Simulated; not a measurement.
# The cost of calculations on TaGa10O18

The system is a supercell of composition TaGa10O18 with a charge of +1 per cell. A run at the HSE06 level (29 atoms, 1×1×1 shifted k mesh) finished in 39 s, on 8 threads of an Intel Xeon 6975P-C (Granite Rapids), building on an earlier run. Every run below took under a minute.

Cell: 29 atoms, edges of 9.250, 5.877 and 6.416 Å, angles of 103.3°, 103.9° and 90°, 11.34 Å³ per atom. Single points with forces, run with an electronic-structure code. Settings: a 1×1×1 shifted k mesh; no spin polarisation. Hardware for each run: 8 threads of an Intel Xeon 6975P-C (Granite Rapids).

| Method | Basis | Gap (eV) | Largest force (eV/Å) | Wall time | Notes |
| --- | --- | --- | --- | --- | --- |
| PBE | PAW (an earlier set), 550 eV | 0.04 | 0.009 | 4.0 s |  |
| r²SCAN | PAW (an earlier set), 500 eV | 0.06 | 0.434 | 5.5 s |  |
| HSE06 | PAW (an earlier set), 420 eV | 0.59 | 0.566 | 39 s | started from an earlier run; also populations and analysis of states |

No ratio to PBE is drawn for r²SCAN or HSE06, since the runs differ in settings. At one k point in this cell, the results of HSE06 may be off.

The HSE06 run was launched with `dft run input.yaml --threads 8 --pin off --max-ram 18841MiB --backend cpu --events-out ev --progress --plain --runs-dir out`.

Each time is the wall time of a single run on a host shared with other jobs, which makes it rough. The times of the program are those of a development build of December 2026. Gaps lie between the cell's highest filled and lowest empty level on the k mesh. The 1×1×1 mesh is coarse, and a denser one would cost more. Results belong to these settings; their convergence is not shown here.
